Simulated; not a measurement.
# TaW17S36: results and run times by method

The system is a supercell of composition TaW17S36 with a charge of −1 per cell. A run at the HSE06 level (54 atoms, 1×1×1 shifted k mesh) finished in 70 s, on 8 threads of an Intel Xeon 6975P-C (Granite Rapids), building on an earlier run.

Cell: 54 atoms, edges of 9.381, 9.381 and 12.165 Å, angles of 90°, 90° and 120°, 17.17 Å³ per atom. Single points with forces, run with an electronic-structure code. Settings: a 1×1×1 shifted k mesh; no spin polarisation. Each one ran with 8 threads of an Intel Xeon 6975P-C (Granite Rapids).
- PBE (plane waves to 550 eV with PAW (an earlier set)): 8.2 s; gap 1.66 eV, largest force 0.033 eV/Å
- r²SCAN (plane waves to 500 eV with PAW (an earlier set)): 11 s; gap 1.79 eV, largest force 0.306 eV/Å
- HSE06 (plane waves to 420 eV with PAW (an earlier set); started from an earlier run; also populations and analysis of states): 70 s; largest force 0.536 eV/Å

No ratio to PBE is drawn for r²SCAN or HSE06, since the runs differ in settings. At one k point in this cell, the results of HSE06 may be off.

The HSE06 run was launched with `dft run input.yaml --threads 8 --pin off --max-ram 18841MiB --backend cpu --events-out ev --progress --plain --runs-dir out`.

Each time is the wall time of a single run on a shared host, where other jobs can slow it. The program was a development build of December 2026, and later builds may differ in speed. Gaps lie between the cell's highest filled and lowest empty level on the k mesh. The 1×1×1 mesh is coarse, and a denser one would cost more. The results hold for the settings shown, and need not be converged.
